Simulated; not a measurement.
# The cost of calculations on C3H5BrF2

C3H5BrF2 (SMILES FC(F)CCBr) has 11 atoms, and is taken here as neutral and with spin multiplicity 1. A run at the CCSD(T)/def2-SVP level (127 basis functions) took 26 s, on 2 threads of an Intel Xeon at 2.7 GHz. Every run below took under a minute.

Neighbour distances: C–Br 1.97 Å, C–F 1.36 to 1.37 Å, C–C 1.51 Å, C–H 1.10 to 1.11 Å. Single points, run with an electronic-structure code. Each one ran with 2 threads of an Intel Xeon at 2.7 GHz.
- MP2 (def2-TZVPP, 273 functions; 14 frozen orbitals): 13 s; energy −2889.23159 hartree, correlation energy −1.28237 hartree
- CCSD(T) (def2-SVP, 127 functions; 14 frozen orbitals): 26 s; energy −2888.33262 hartree, correlation energy −1.07977 hartree

No cost ratio is given, since the runs differ in settings.

Another geometry was used too. Neighbour distances: C–Br 1.95 Å, C–F 1.35 to 1.36 Å, C–C 1.52 Å, C–H 1.09 to 1.10 Å. Single point, run with an electronic-structure code. Settings: def2-SVP (127 functions); no search from other starts. r²SCAN-D4 took 3.3 s on 2 threads of an Intel Xeon at 2.7 GHz. Result: energy −2890.45843 hartree.

The CCSD(T)/def2-SVP run was launched with `dft run input.yaml --threads 2 --pin off --max-ram 4350MiB --events-out events.jsonl --progress --plain --runs-dir runs`.

Times are wall-clock times, each measured once on a host shared with other jobs, which makes it rough. The times of the program are those of a development build of December 2026. Unless noted, its times include a search for a lower state from other starts. The results hold for the settings shown, and need not be converged.
